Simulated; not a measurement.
# SiNH3Br at 3 levels of theory: results, times and hardware

SiNH3Br (SMILES [NH2+]=[SiH]Br) has 6 atoms, and is taken here with a charge of +1 and with spin multiplicity 1. A run at the CCSD(T)/def2-TZVPP level (163 basis functions) took 44 s, on 2 threads of an Arm Neoverse V1. Every run below took under a minute.

Neighbour distances: Si–Br 2.12 Å, Si–N 1.65 Å, Si–H 1.47 Å, N–H 1.02 Å. Single points, run with an electronic-structure code. Each run used 2 threads of an Arm Neoverse V1.

| Method | Basis | Energy (hartree) | Correlation energy (hartree) | HOMO–LUMO gap (eV) | Wall time | Notes |
| --- | --- | --- | --- | --- | --- | --- |
| PBE0 | def2-TZVPD (164 functions) | −2919.53617 | – | 6.83 | 4.8 s | also forces |
| CCSD(T) | def2-TZVPP (163 functions) | −2918.01868 | −0.62912 | – | 44 s | 15 frozen orbitals |

No ratio is drawn from the two times, since the runs differ in settings.

Another geometry was used too. Neighbour distances: Si–Br 2.15 Å, Si–N 1.67 Å, Si–H 1.44 Å, N–H 1.02 Å. Single point, computed with an electronic-structure code. Settings: def2-SVP (79 functions); no search from other starts. r²SCAN-D4 took 1.5 s on 2 threads of an Arm Neoverse V1. Result: energy −2919.47018 hartree.

The CCSD(T)/def2-TZVPP run was launched with `dft run input.yaml --threads 2 --pin off --max-ram 4350MiB --events-out events.jsonl --progress --plain --runs-dir runs`.

Each time is the wall time of a single run on a host shared with other jobs, which makes it rough. The times of the program are those of a development build of December 2026. Unless noted, its times include a search for a lower state from other starts. Results belong to these settings; their convergence is not shown here.
